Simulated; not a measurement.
What B97M-V and B2PLYP cost for C2H4BBr

C2H4BBr has 8 atoms, and is taken here with a charge of +1 and with spin multiplicity 2. A run at the B2PLYP/aug-cc-pVTZ level (289 basis functions) finished in 2.0 min, on 2 threads of an Arm Neoverse V1.

Neighbour distances: B–Br 1.87 Å, C–C 1.56 Å, B–C 1.51 Å, C–H 1.09 Å. Single points with forces, computed with an electronic-structure code. Hardware for each run: 2 threads of an Arm Neoverse V1.

Method  Basis                        Energy (hartree)  Wall time  Notes
B97M-V  def2-SVP (94 functions)      −2676.43687       65 s       restricted open-shell
B2PLYP  aug-cc-pVTZ (289 functions)  −2676.85185       2.0 min    12 frozen orbitals; unrestricted

No cost ratio is given, since the runs differ in settings.

The B2PLYP/aug-cc-pVTZ run was launched with:
    dft run in.yaml --threads 2 --pin off --events-out ev --progress --plain --max-ram 4352MiB

Each time is the wall time of a single run on a shared host, where other jobs can slow it. The program was a development build of December 2026, and later builds may differ in speed. Unless noted, its times include a search for a lower state from other starts. Results belong to these settings; their convergence is not shown here.
